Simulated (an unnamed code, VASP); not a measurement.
# How long does r²SCAN take for WSeS?

The system is a crystal of composition WSeS. A relaxation of cell and atoms at the r²SCAN+rVV10 level (6 atoms, 8×6×4 k mesh) needed 2.3 min in the unnamed code, on 2 threads of an Arm Neoverse V2.

Starting cell: 6 atoms, space group Pmmn, edges of 3.228, 4.632 and 8.400 Å, angles of 90°, 20.93 Å³ per atom. Relaxation of cell and atoms, computed with the unnamed code. Further output: fields on a grid. Settings: plane waves to 500 eV with PAW; an 8×6×4 k mesh; no spin polarisation. r²SCAN+rVV10 took 2.3 min on 2 threads of an Arm Neoverse V2. Result: relaxed volume 21.30 Å³/atom, no gap.

The cell is the same as at the start above. Single point with forces and stress, computed with VASP 6.6.1. Settings: plane waves to 500 eV with PAW (S, Se, W_sv); a 6×6×4 k mesh; no spin polarisation; PBEsol. Result: no gap, pressure 0.3 GPa, largest force 0.043 eV/Å.

The r²SCAN+rVV10 run was launched with `dft run input.yaml --threads 2 --pin off --max-ram 2211MiB --backend cpu --events-out ev --progress --plain --runs-dir out`.

Times are wall-clock times, each measured once on a shared host, where other jobs can slow it. The unnamed code was a development build of December 2026, and later builds may differ in speed. Results belong to these settings; their convergence is not shown here.
